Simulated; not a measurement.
# The cost of calculations on C4H5BrN2

C4H5BrN2 (SMILES Nn1ccc(Br)c1) has 12 atoms, and is taken here as neutral and with spin multiplicity 1. A run at the CCSD(T)/def2-SVP level (141 basis functions) needed 62 s, on 2 threads of an Arm Neoverse V2.

Neighbour distances include: C–Br 1.89 Å, N–N 1.39 Å, C–N 1.37 to 1.38 Å, C–C 1.38 to 1.42 Å. Single points, run with an electronic-structure code. Each run used 2 threads of an Arm Neoverse V2.

| Method | Basis | Energy (hartree) | Correlation energy (hartree) | Wall time | Notes |
| --- | --- | --- | --- | --- | --- |
| MP2 | def2-TZVPP (304 functions) | −2837.06047 | −1.32721 | 15 s | 15 frozen orbitals |
| CCSD(T) | def2-SVP (141 functions) | −2836.28613 | −1.16264 | 62 s | 15 frozen orbitals |

No ratio is drawn from the two times, since the runs differ in settings.

Another geometry was used too. Neighbour distances include: C–Br 1.89 Å, N–N 1.39 Å, C–N 1.36 Å, C–C 1.37 to 1.41 Å. Single point, run with an electronic-structure code. Settings: def2-SVP (141 functions); no search from other starts. r²SCAN-D4 took 3.9 s on 2 threads of an Arm Neoverse V2. Result: energy −2838.38114 hartree, HOMO–LUMO gap 5.31 eV.

The CCSD(T)/def2-SVP run was launched with `dft run input.yaml --threads 2 --pin off --max-ram 5220MiB --events-out events.jsonl --progress --plain --runs-dir runs`.

Each time is the wall time of a single run on a shared host, where other jobs can slow it. The program was a development build of December 2026, and later builds may differ in speed. Unless noted, its times include a search for a lower state from other starts. The results hold for the settings shown, and need not be converged.
